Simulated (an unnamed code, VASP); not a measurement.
# Li2TlH3 at 2 levels of theory: results, times and hardware

The system is a periodic cell of composition Li2TlH3. A relaxation of cell and atoms at the r²SCAN+rVV10 level (6 atoms, 8×8×8 k mesh) took 3.2 min in the unnamed code, on 2 threads of an AMD EPYC 7R13 (Zen 3).

Starting cell: 6 atoms, edges of 5.610 Å, angles of 143.4°, 56.2° and 138.9°, 11.44 Å³ per atom. Relaxation of cell and atoms, run with the unnamed code. Settings: plane waves to 500 eV with PAW; an 8×8×8 k mesh; no spin polarisation. r²SCAN+rVV10 took 3.2 min on 2 threads of an AMD EPYC 7R13 (Zen 3). Result: relaxed volume 11.91 Å³/atom, no gap.

The cell is the same as at the start above. Single point with forces and stress, run with VASP 6.6.1. Settings: plane waves to 750 eV with PAW (H, Li_sv, Tl_d); an 8×8×8 k mesh; no spin polarisation. PBEsol result: no gap, pressure 0.0 GPa.

The r²SCAN+rVV10 run was launched with `dft run input.yaml --threads 2 --pin off --max-ram 20275MiB --backend cpu --events-out ev --progress --plain --runs-dir out`.

Times are wall-clock times, each measured once on a shared host, where other jobs can slow it. The times of the unnamed code are those of a development build of December 2026. Results belong to these settings; their convergence is not shown here.
